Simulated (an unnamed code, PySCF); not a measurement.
# The cost of calculations on C6H12O

C6H12O (SMILES CC1CCCOC1) has 19 atoms, and is taken here as neutral and with spin multiplicity 1. A run at the CCSD(T)/def2-SVP level (158 basis functions) finished in 14 s in the unnamed code, on 4 threads of an Intel Xeon 6975P-C (Granite Rapids).

Neighbour distances: C–O 1.41 Å, C–C 1.53 to 1.54 Å, C–H 1.10 to 1.11 Å. Single points, run with the unnamed code. Hardware for each run: 4 threads of an Intel Xeon 6975P-C (Granite Rapids).

| Method | Basis | Energy (hartree) | Correlation energy (hartree) | Wall time | Notes |
| --- | --- | --- | --- | --- | --- |
| MP2 | def2-TZVPP (385 functions) | −310.43883 | −1.27228 | 6.9 s | 7 frozen orbitals |
| CCSD(T) | def2-SVP (158 functions) | −309.97100 | −1.14654 | 14 s | 7 frozen orbitals |

No ratio is drawn from the two times, since the runs differ in settings.

Another geometry was used too. Neighbour distances: C–O 1.40 Å, C–C 1.52 to 1.53 Å, C–H 1.10 to 1.11 Å. NMR calculation with field gradients, computed with PySCF 2.14.0 (with in-house routines). Settings: pcSseg-1 (179 functions); density fitting; PBE0. Result: mean C shielding 141.2 ppm, mean H shielding 29.45 ppm, HOMO–LUMO gap 8.61 eV.

Another geometry was used too. Neighbour distances: C–O 1.41 Å, C–C 1.53 to 1.54 Å, C–H 1.09 to 1.10 Å. Single point, computed with the unnamed code. Settings: def2-SVP (158 functions); no search from other starts. r²SCAN-D4 took 1.2 s on 4 threads of an Intel Xeon 6975P-C (Granite Rapids). Result: energy −310.66943 hartree.

The CCSD(T)/def2-SVP run was launched with `dft run input.yaml --threads 4 --pin off --max-ram 8700MiB --events-out events.jsonl --progress --plain --runs-dir runs`.

Times are wall-clock times, each measured once on a shared host, where other jobs can slow it. The unnamed code was a development build of December 2026, and later builds may differ in speed. Unless noted, its times include a search for a lower state from other starts. Results belong to these settings; their convergence is not shown here.
